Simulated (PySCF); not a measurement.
# C5H12B at 2 levels of theory: results, times and hardware

C5H12B (SMILES [BH3-]C1CCCC1) has 18 atoms, and is taken here with a charge of −1 and with spin multiplicity 1. A TDDFT calculation at the PBE0/def2-SVPD level (216 basis functions) took 29 s in PySCF, on 1 thread of an Arm Neoverse V1. Every run below took under a minute.

Neighbour distances: C–C 1.53 to 1.54 Å, B–C 1.65 Å, C–H 1.09 to 1.10 Å, B–H 1.22 to 1.23 Å. TDDFT calculations with polarisability, run with PySCF 2.14.0 (with in-house routines). Settings: density fitting.
- PBE0 (def2-SVPD, 216 functions; 6 singlets and 2 triplets): 29 s on 1 thread of an Arm Neoverse V1; lowest singlet excitation 5.39 eV, HOMO–LUMO gap 6.23 eV
- ωB97X-D (cc-pVDZ, 144 functions; 1 singlet): 13 s on 1 thread of an Arm Neoverse V2; lowest singlet excitation 7.13 eV, HOMO–LUMO gap 11.10 eV

No cost ratio is given, since the runs differ in hardware and settings.

Times are wall-clock times, each measured once on a shared host, where other jobs can slow it. Results belong to these settings; their convergence is not shown here.
